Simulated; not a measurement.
# What PBE and PBE0 cost for SrGa11O17

The system is a supercell of composition SrGa11O17 with a charge of −1 per cell. A run at the PBE0 level (29 atoms, 1×1×1 shifted k mesh) needed 7.5 s, on one NVIDIA H100 GPU and 2 threads of an AMD EPYC 7R13 (Zen 3), building on an earlier run. Every run below took under ten seconds.

Cell: 29 atoms, edges of 9.250, 5.877 and 6.416 Å, angles of 103.3°, 103.9° and 90°, 11.34 Å³ per atom. Single points with forces, computed with an electronic-structure code. Settings: plane waves to 420 eV with PAW (an earlier set); a 1×1×1 shifted k mesh; no spin polarisation; started from an earlier run. Each run used one NVIDIA H100 GPU and 2 threads of an AMD EPYC 7R13 (Zen 3).
- PBE (also populations and analysis of states): 1.7 s; gap 3.18 eV, largest force 0.017 eV/Å
- PBE0: 7.5 s; gap 5.15 eV, largest force 0.415 eV/Å

No ratio is drawn from the two times, since the runs differ in settings. The gap is 1.97 eV wider with PBE0 than with PBE. At one k point in this cell, the results of PBE0 may be off.

Each time is the wall time of a single run on a host shared with other jobs, which makes it rough. Other jobs may have used the GPU too. The times of the program are those of a development build of December 2026. Gaps lie between the cell's highest filled and lowest empty level on the k mesh. The 1×1×1 mesh is coarse, and a denser one would cost more. The results hold for the settings shown, and need not be converged.
